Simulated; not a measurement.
# C4H3BF3NO: results and run times by method

C4H3BF3NO (SMILES Bc1ncc(C(F)(F)F)o1) has 13 atoms, and is taken here as neutral and with spin multiplicity 1. A run at the CCSD(T)/def2-SVP level (155 basis functions) took 3.2 min, on 2 threads of an Intel Xeon at 2.5 GHz (Skylake/Cascade Lake).

Neighbour distances include: C–F 1.34 Å, C–O 1.33 to 1.39 Å, C–N 1.32 to 1.36 Å, C–C 1.38 to 1.49 Å. Single points, run with an electronic-structure code. Hardware for each run: 2 threads of an Intel Xeon at 2.5 GHz (Skylake/Cascade Lake).

| Method | Basis | Energy (hartree) | Correlation energy (hartree) | Wall time | Notes |
| --- | --- | --- | --- | --- | --- |
| MP2 | def2-TZVPP (352 functions) | −607.63300 | −1.88284 | 48 s | 10 frozen orbitals |
| CCSD(T) | def2-SVP (155 functions) | −606.58703 | −1.56360 | 3.2 min | 10 frozen orbitals |

No ratio is drawn from the two times, since the runs differ in settings.

Another geometry was used too. Neighbour distances include: C–F 1.33 to 1.34 Å, C–O 1.34 to 1.36 Å, C–N 1.31 to 1.34 Å, C–C 1.38 to 1.49 Å. Single point, computed with an electronic-structure code. Settings: def2-SVP (155 functions); no search from other starts. r²SCAN-D4 took 8.4 s on 2 threads of an Intel Xeon at 2.5 GHz (Skylake/Cascade Lake). Result: energy −607.80091 hartree, HOMO–LUMO gap 3.90 eV.

The CCSD(T)/def2-SVP run was launched with `dft run input.yaml --threads 2 --pin off --max-ram 5220MiB --events-out events.jsonl --progress --plain --runs-dir runs`.

Each time is the wall time of a single run on a shared host, where other jobs can slow it. The times of the program are those of a development build of December 2026. Unless noted, its times include a search for a lower state from other starts. The results hold for the settings shown, and need not be converged.
